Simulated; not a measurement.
# C3HFS at 2 levels of theory: results, times and hardware

C3HFS (SMILES FC#C[C]=[SH+]) has 6 atoms, and is taken here with a charge of +1 and with spin multiplicity 2. A run at the r²SCAN-D4/def2-SVP level (79 basis functions) took 5.7 s, on 1 thread of an Intel Xeon at 2.5 GHz (Skylake/Cascade Lake). Every run below took under ten seconds.

Neighbour distances: C–S 1.60 Å, C–F 1.24 Å, C–C 1.24 to 1.30 Å, S–H 1.37 Å. Single points, computed with an electronic-structure code. Settings: unrestricted. Each run used 1 thread of an Intel Xeon at 2.5 GHz (Skylake/Cascade Lake).

| Method | Basis | Energy (hartree) | Wall time | Notes |
| --- | --- | --- | --- | --- |
| r²SCAN-D4 | def2-SVP (79 functions) | −612.06286 | 5.7 s | no search from other starts |
| HF | STO-3G (30 functions) | −603.63230 | 1.7 s |  |

No cost ratio is given, since the runs differ in settings. ⟨S²⟩ of the unrestricted determinant reaches 1.18, against 0.75 for a pure spin state.

The r²SCAN-D4/def2-SVP run was launched with `dft run input.yaml --threads 1 --pin off --max-ram 2610MiB --events-out events.jsonl --progress --plain --runs-dir runs`.

Each time is the wall time of a single run on a host shared with other jobs, which makes it rough. The times of the program are those of a development build of December 2026. Unless noted, its times include a search for a lower state from other starts. The results hold for the settings shown, and need not be converged.
